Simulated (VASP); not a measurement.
# LaPb2SeO4: results and run times by method

The system is a crystal of composition LaPb2SeO4. A run at the HSE06 level (8 atoms, 3×3×1 k mesh) finished in 20 min in VASP, with 1 MPI rank on an Intel Xeon.

Cell: 8 atoms, space group P4/mmm, edges of 3.892, 3.892 and 9.392 Å, angles of 90°, 17.78 Å³ per atom. Single points with forces and stress, computed with VASP 6.6.1. Settings: no spin polarisation. Hardware for each run: 1 MPI rank on an Intel Xeon.

| Method | Basis | k mesh | Gap (eV) | Pressure (GPa) | Largest force (eV/Å) | Wall time |
| --- | --- | --- | --- | --- | --- | --- |
| PBE | PAW (La, O, Pb_d, Se), 600 eV | 7×7×3 | none | 8.8 | 1.448 | 2.9 min |
| HSE06 | PAW (La, O, Pb_d, Se), 520 eV | 3×3×1 | none | 5.5 | 0.590 | 20 min |

No ratio is drawn from the two times, since the runs differ in settings. The forces show that the atoms are well away from equilibrium. The time of HSE06 includes a first step with PBE, which took 57 s.

Each step of the HSE06 run was launched with `mpirun -np 1 vasp_std > vasp.out`.

Each time is the wall time of a single run on a host shared with other jobs, which makes it rough. The 3×3×1 mesh is coarse, and a denser one would cost more. Results belong to these settings; their convergence is not shown here.
